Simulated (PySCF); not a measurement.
# What PBE and TPSS cost for SmNH3Br3

SmNH3Br3 has 8 atoms, and is taken here as neutral and with spin multiplicity 1. A run at the TPSS level (158 basis functions) finished in 11 s in PySCF, on 4 threads of an Arm Neoverse V2, building on an earlier run.

Neighbour distances: Sm–Br 2.70 Å, Sm–N 2.51 Å, N–H 1.02 Å. Single points with forces, run with PySCF 2.14.0. Settings: Sm lcecp-1-SVP with ECP51, Br def2-SVP, N def2-SVP, H def2-SVP (158 functions); density fitting; 5 f electrons in the core, outside the multiplicity; started from an earlier run. Each run used 4 threads of an Arm Neoverse V2.

| Method | Energy (hartree) | HOMO–LUMO gap (eV) | Dipole (D) | Wall time |
| --- | --- | --- | --- | --- |
| PBE | −7811.85321 | 4.70 | 4.92 | 8.0 s |
| TPSS | −7812.82318 | 4.94 | 4.92 | 11 s |

No cost ratio is given, because of a start from an earlier run.

The TPSS run was launched with `OMP_NUM_THREADS=4 python run.py`.

Each time is the wall time of a single run on a shared host, where other jobs can slow it. Results belong to these settings; their convergence is not shown here.
